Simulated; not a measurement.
VS2: results and run times by method

VS2 has 3 atoms, and is taken here with a charge of +1 and with spin multiplicity 3, which need not be its ground state. A run at the PBE0-D4/def2-TZVP level (119 basis functions) needed 8.0 s, on 4 threads of an Intel Xeon Platinum 8259CL (Cascade Lake). Every run below took under a minute.

Neighbour distances: V–S 2.02 Å. Single points, computed with an electronic-structure code. Settings: def2-TZVP (119 functions); unrestricted; no search from other starts. Each one ran with 4 threads of an Intel Xeon Platinum 8259CL (Cascade Lake).

Method     Energy (hartree)  Wall time  Notes
PBE-D4     −1739.57713       2.9 s      started from an earlier run
r²SCAN-D4  −1740.03880       13 s       started from an earlier run
PBE0-D4    −1739.61051       8.0 s

No ratio to PBE-D4 is drawn for r²SCAN-D4 or PBE0-D4, because of different settings or a start from an earlier run.

The PBE0-D4 run was launched with:
    dft run in.yaml --threads 4 --pin off --events-out ev --progress --plain --max-ram 3916MiB

Each time is the wall time of a single run on a host shared with other jobs, which makes it rough. The program was a development build of December 2026, and later builds may differ in speed. Results belong to these settings; their convergence is not shown here.
